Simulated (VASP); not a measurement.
# The cost of calculations on HgSi2Se4

The system is a crystal of composition HgSi2Se4. A run at the r²SCAN level (7 atoms, 7×7×7 k mesh) took 16 min in VASP, with 1 MPI rank on an Intel Xeon.

Cell: 7 atoms, space group I-4, edges of 5.718, 5.718 and 6.741 Å, angles of 64.9°, 64.9° and 90°, 25.20 Å³ per atom. Single point with forces, stress and fields on a grid, computed with VASP 6.6.1. Settings: plane waves to 500 eV with PAW (Hg, Se, Si); a 7×7×7 k mesh; no spin polarisation. PBEsol took 4.0 min with 1 MPI rank on an AMD EPYC (Zen 5). Result: no gap, pressure 7.2 GPa, largest force 2.392 eV/Å.

The forces show that the atoms are well away from equilibrium.

Another cell: 7 atoms, space group I-4, edges of 5.696, 5.696 and 6.714 Å, angles of 64.9°, 64.9° and 90°, 24.90 Å³ per atom. Single point with forces, stress and fields on a grid, run with VASP 6.6.1. Settings: plane waves to 550 eV with PAW (Hg, Se, Si); a 7×7×7 k mesh; no spin polarisation. r²SCAN took 16 min with 1 MPI rank on an Intel Xeon. Result: no gap, pressure 9.5 GPa, largest force 2.674 eV/Å.

The forces show that the atoms are well away from equilibrium. The time of r²SCAN includes a first step with PBE, which took 4.4 min.

Each step of the r²SCAN run was launched with `mpirun -np 1 vasp_std > vasp.out`.

Each time is the wall time of a single run on a shared host, where other jobs can slow it. The results hold for the settings shown, and need not be converged.
